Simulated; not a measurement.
NaBNH3O at 3 levels of theory: results, times and hardware

NaBNH3O has 7 atoms, and is taken here as neutral and with spin multiplicity 1. A run at the CCSD(T)/def2-TZVP level (143 basis functions) needed 72 s, on 1 thread of an AMD EPYC (Zen 3). Every run below took under five minutes.

Neighbour distances include: Na–O 2.12 Å, Na–N 2.35 Å, Na–B 2.52 Å, B–O 1.30 Å. Single points, run with an electronic-structure code. Each one ran with 1 thread of an AMD EPYC (Zen 3).

Method   Basis                       Energy (hartree)  Correlation energy (hartree)  HOMO–LUMO gap (eV)  Dipole (D)  Wall time  Notes
PBE0     def2-TZVPD (176 functions)  −318.82004        –                             4.74                6.95        9.3 s      also forces
CCSD(T)  def2-TZVP (143 functions)   −318.54312        −0.77200                      –                   –           72 s       4 frozen orbitals

No cost ratio is given, since the runs differ in settings.

Another geometry was used too. Neighbour distances include: Na–O 1.91 Å, Na–N 2.31 Å, Na–B 2.41 Å, B–O 1.27 Å. Single point, computed with an electronic-structure code. Settings: def2-SVP (72 functions); no search from other starts. r²SCAN-D4 took 5.4 s on 1 thread of an AMD EPYC (Zen 3). Result: energy −318.73651 hartree.

The CCSD(T)/def2-TZVP run was launched with:
    dft run input.yaml --threads 1 --pin off --max-ram 2610MiB --events-out events.jsonl --progress --plain --runs-dir runs

Each time is the wall time of a single run on a shared host, where other jobs can slow it. The program was a development build of December 2026, and later builds may differ in speed. Unless noted, its times include a search for a lower state from other starts. Results belong to these settings; their convergence is not shown here.
